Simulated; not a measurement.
# What HF and r²SCAN cost for C3H11ClSi2

C3H11ClSi2 (SMILES CC([SiH3])C[SiH2]Cl) has 17 atoms, and is taken here as neutral and with spin multiplicity 1. A run at the r²SCAN-D4/def2-SVP level (151 basis functions) took 4.2 s, on 2 threads of an Intel Xeon at 2.7 GHz.

Neighbour distances include: Si–Cl 2.02 Å, Si–C 1.90 to 1.91 Å, C–C 1.53 Å, Si–H 1.46 to 1.47 Å. Single points, run with an electronic-structure code. Each one ran with 2 threads of an Intel Xeon at 2.7 GHz.
- r²SCAN-D4 (def2-SVP, 151 functions; no search from other starts): 4.2 s; energy −1159.59391 hartree
- HF (STO-3G, 53 functions): 0.70 s; energy −1144.49842 hartree

No ratio is drawn from the two times, since the runs differ in settings.

The r²SCAN-D4/def2-SVP run was launched with `dft run input.yaml --threads 2 --pin off --max-ram 5220MiB --events-out events.jsonl --progress --plain --runs-dir runs`.

Each time is the wall time of a single run on a shared host, where other jobs can slow it. The program was a development build of December 2026, and later builds may differ in speed. Unless noted, its times include a search for a lower state from other starts. The results hold for the settings shown, and need not be converged.
